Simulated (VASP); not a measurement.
# How long does r²SCAN take for ScInS3?

The system is a crystal of composition ScInS3. A run at the r²SCAN level (5 atoms, 8×8×6 k mesh) finished in 8.7 min in VASP, with 1 MPI rank on an Intel Xeon. Every run below took under ten minutes.

Cell: 5 atoms, space group P4mm, edges of 4.511, 4.511 and 6.314 Å, angles of 90°, 25.69 Å³ per atom. Single points with forces and stress, computed with VASP 6.6.1. Settings: an 8×8×6 k mesh; no spin polarisation.

| Method | Basis | Gap (eV) | Pressure (GPa) | Largest force (eV/Å) | Wall time | Hardware | Notes |
| --- | --- | --- | --- | --- | --- | --- | --- |
| PBE | PAW (In_d, S, Sc_sv), 520 eV | none | 0.0 | 0.028 | 3.2 min | 1 MPI rank, Intel Xeon Platinum 8259CL (Cascade Lake) | also fields on a grid |
| r²SCAN | PAW (In_d, S, Sc_sv), 550 eV | 0.32 | −1.0 | 0.267 | 8.7 min | 1 MPI rank, Intel Xeon |  |

No ratio is drawn from the two times, since the runs differ in hardware and settings. The time of r²SCAN includes a first step with PBE, which took 2.8 min.

Each step of the r²SCAN run was launched with `mpirun -np 1 vasp_std > vasp.out`.

Times are wall-clock times, each measured once on a shared host, where other jobs can slow it. Gaps are read on the k mesh, which can miss the band edges. The results hold for the settings shown, and need not be converged.
